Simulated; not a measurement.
# MnBr3 at 2 levels of theory: results, times and hardware

The system is a crystal of composition MnBr3. A run at the r²SCAN level (8 atoms, 6×6×6 k mesh) took 5.2 min, on 1 thread of an Intel Xeon Platinum 8259CL (Cascade Lake).

Cell: 8 atoms, space group P6_3/mcm, edges of 7.061, 7.061 and 6.250 Å, angles of 90°, 90° and 120°, 33.73 Å³ per atom. Single points with forces, stress and populations, computed with an electronic-structure code. Settings: a 6×6×6 k mesh; spin-polarised. Hardware for each run: 1 thread of an Intel Xeon Platinum 8259CL (Cascade Lake).

| Method | Basis | Gap (eV) | Pressure (GPa) | Largest force (eV/Å) | Net moment (μB) | Wall time | Notes |
| --- | --- | --- | --- | --- | --- | --- | --- |
| PBE | PAW, 420 eV | none | 0.0 | 0.004 | 8.00 | 9.5 min | started from an earlier run; also bands on a path, DOS and Bader charges |
| r²SCAN | PAW, 500 eV | none | −0.3 | 0.029 | 8.00 | 5.2 min |  |

No ratio is drawn from the two times, since the runs differ in settings.

The r²SCAN run was launched with `dft run input.yaml --threads 1 --pin off --max-ram 2560MiB --backend cpu --events-out ev --progress --plain --runs-dir out`.

Each time is the wall time of a single run on a host shared with other jobs, which makes it rough. The times of the program are those of a development build of December 2026. With spin, its times can include a search for a lower state. Some runs may not have reached the lowest state. Results belong to these settings; their convergence is not shown here.
